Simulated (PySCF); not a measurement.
# Timings for SmH2S2: BLYP, TPSSh and more

SmH2S2 has 5 atoms, and is taken here with a charge of +1 and with spin multiplicity 1. A run at the TPSSh level (79 basis functions) took 3.4 s in PySCF, on 2 threads of an Arm Neoverse V2, building on an earlier run.

Neighbour distances: Sm–S 2.54 Å, S–H 1.37 Å. Single points with forces, run with PySCF 2.14.0. Settings: Sm lcecp-1-SVP with ECP51, S def2-SVP, H def2-SVP (79 functions); density fitting; 5 f electrons in the core, outside the multiplicity; started from an earlier run. Each one ran with 2 threads of an Arm Neoverse V2.

| Method | Energy (hartree) | HOMO–LUMO gap (eV) | Wall time |
| --- | --- | --- | --- |
| BLYP | −831.86183 | 2.76 | 2.7 s |
| M06-L | −831.90907 | 3.80 | 3.6 s |
| TPSSh | −831.93389 | 3.90 | 3.4 s |
| ωB97X | −831.88336 | 8.88 | 3.2 s |

No ratio to BLYP is drawn for M06-L, TPSSh or ωB97X, because of a start from an earlier run.

The TPSSh run was launched with `OMP_NUM_THREADS=2 python run.py`.

Times are wall-clock times, each measured once on a shared host, where other jobs can slow it. Results belong to these settings; their convergence is not shown here.
